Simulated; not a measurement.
CH4F2OSi2: results and run times by method

CH4F2OSi2 (SMILES O=C[Si](F)(F)[SiH3]) has 10 atoms, and is taken here as neutral and with spin multiplicity 1. A run at the CCSD(T)/def2-TZVPP level (264 basis functions) finished in 4.7 min, on 4 threads of an Arm Neoverse V1. Every run below took under five minutes.

Neighbour distances include: Si–Si 2.34 Å, Si–F 1.59 Å, Si–C 1.92 Å, C–O 1.21 Å. Single points, run with an electronic-structure code. Hardware for each run: 4 threads of an Arm Neoverse V1.

Method     Basis                       Energy (hartree)  Correlation energy (hartree)  HOMO–LUMO gap (eV)  Dipole (D)  Wall time  Notes
PBE-D4     def2-TZVPP (264 functions)  −894.05844        –                             2.64                0.39        2.8 s      also forces
r²SCAN-D4  def2-TZVPP (264 functions)  −894.47769        –                             3.11                0.45        6.0 s      also forces
B3LYP-D4   def2-TZVPP (264 functions)  −894.72896        –                             4.82                0.47        6.0 s      also forces
PBE0-D4    def2-TZVPP (264 functions)  −894.11241        –                             5.27                –           4.1 s
ωB97X-V    def2-TZVPP (264 functions)  −894.47459        –                             10.05               –           9.5 s
B2PLYP     def2-TZVPP (264 functions)  −894.24606        –                             –                   –           7.5 s      14 frozen orbitals
MP2        def2-QZVPP (488 functions)  −893.32201        −1.21133                      –                   –           27 s       14 frozen orbitals
CCSD(T)    def2-TZVPP (264 functions)  −893.26897        −1.19140                      –                   –           4.7 min    14 frozen orbitals

On like hardware and at like settings, r²SCAN-D4/def2-TZVPP took about 2.1 times as long as PBE-D4/def2-TZVPP, and B3LYP-D4/def2-TZVPP about 2.1 times. No ratio to PBE-D4/def2-TZVPP is drawn for the other higher levels, since the runs differ in settings.

The CCSD(T)/def2-TZVPP run was launched with:
    dft run in.yaml --threads 4 --pin off --events-out ev --progress --plain --max-ram 10444MiB

Each time is the wall time of a single run on a shared host, where other jobs can slow it. The program was a development build of December 2026, and later builds may differ in speed. Unless noted, its times include a search for a lower state from other starts. Results belong to these settings; their convergence is not shown here.
